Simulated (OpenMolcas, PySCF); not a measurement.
CH7BSi at 10 levels of theory: results, times and hardware

CH7BSi (SMILES CB[SiH3]) has 10 atoms, and is taken here as neutral and with spin multiplicity 3, which need not be its ground state. A run at the B2PLYP/6-311+G** level (116 basis functions) finished in PySCF, on 1 thread of an Intel Xeon 6975P-C (Granite Rapids).

Neighbour distances include: B–Si 2.02 Å, B–C 1.55 Å, Si–H 1.49 Å, C–H 1.09 to 1.11 Å. Single points, run with OpenMolcas 26.06. Settings: 6-311+G** (116 functions); unrestricted. Hardware for each run: 1 thread of an AMD EPYC 7R43 (Zen 3).

Method  Energy (hartree)  Dipole (D)  Wall time
PBE     −356.25503        0.92        2.0 min
SVWN5   −354.64568        0.89        76 s
M06-L   −356.51386        1.10        2.4 min
r²SCAN  −356.44434        1.02        2.5 min
HF      −355.41967        1.66        34 s
B3LYP   −356.54715        1.04        1.9 min
BHLYP   −356.46472        1.23        2.0 min
PBE0    −356.29929        1.08        1.8 min

On like hardware and at like settings, r²SCAN took about 1.2 times as long as PBE, and PBE0 about 0.89 times. A ratio under one can come from fewer iterations or a quieter host.

The geometry is the same as above. Single points, computed with PySCF 2.14.0. Settings: 6-311+G** (116 functions); unrestricted. Each run used 1 thread of an Intel Xeon 6975P-C (Granite Rapids).

Method   Energy (hartree)  Dipole (D)  Notes
ωB97M-V  −356.42228        1.08
B2PLYP   −356.29185        –           7 frozen orbitals

The B2PLYP run was launched with:
    OMP_NUM_THREADS=1 python job.py

Times are wall-clock times, each measured once on a host shared with other jobs, which makes it rough. The results hold for the settings shown, and need not be converged.
